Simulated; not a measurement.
# The cost of calculations on C2H5BBrCl

C2H5BBrCl (SMILES CB(Cl)CBr) has 10 atoms, and is taken here as neutral and with spin multiplicity 1. A run at the CCSD(T)/def2-TZVPP level (253 basis functions) needed 4.7 min, on 4 threads of an Arm Neoverse V1. Every run below took under five minutes.

Neighbour distances: C–Br 1.96 Å, B–Cl 1.76 Å, B–C 1.55 to 1.57 Å, C–H 1.09 to 1.10 Å. Single points, run with an electronic-structure code. Hardware for each run: 4 threads of an Arm Neoverse V1.

| Method | Basis | Energy (hartree) | Correlation energy (hartree) | HOMO–LUMO gap (eV) | Dipole (D) | Wall time | Notes |
| --- | --- | --- | --- | --- | --- | --- | --- |
| BLYP-D4 | def2-TZVPP (253 functions) | −3138.51636 | – | 4.34 | – | 2.7 s |  |
| revPBE-D4 | def2-TZVPP (253 functions) | −3138.22517 | – | 4.38 | – | 2.7 s |  |
| B97M-V | def2-TZVPP (253 functions) | −3137.97325 | – | 5.08 | – | 12 s |  |
| r²SCAN-D4 | def2-TZVPP (253 functions) | −3138.42871 | – | 4.89 | 1.90 | 7.0 s | also forces |
| HSE06-D4 | def2-TZVPP (253 functions) | −3137.95258 | – | 5.79 | – | 4.9 s |  |
| PBE0-D4 | def2-TZVPP (253 functions) | −3137.96314 | – | 6.57 | – | 4.3 s |  |
| r²SCAN0-D4 | def2-TZVPP (253 functions) | −3138.41825 | – | 6.92 | – | 7.5 s |  |
| B2PLYP | def2-TZVPP (253 functions) | −3137.92229 | – | – | – | 7.5 s | 17 frozen orbitals |
| MP2 | def2-QZVPP (480 functions) | −3136.70136 | −1.27792 | – | – | 38 s | 17 frozen orbitals |
| RPA@PBE | def2-TZVPP (253 functions) | −3136.77912 | −1.47775 | – | – | 6.5 s | 17 frozen orbitals |
| CCSD(T) | def2-TZVPP (253 functions) | −3136.35561 | −0.99862 | – | – | 4.7 min | 17 frozen orbitals |

With matching settings and hardware, B2PLYP/def2-TZVPP took about 2.8 times as long as BLYP-D4/def2-TZVPP, RPA@PBE/def2-TZVPP about 2.4 times and CCSD(T)/def2-TZVPP about 110 times. No ratio to BLYP-D4/def2-TZVPP is drawn for r²SCAN-D4/def2-TZVPP or MP2/def2-QZVPP, since the runs differ in settings.

Times are wall-clock times, each measured once on a host shared with other jobs, which makes it rough. The program was a development build of December 2026, and later builds may differ in speed. Unless noted, its times include a search for a lower state from other starts. Results belong to these settings; their convergence is not shown here.
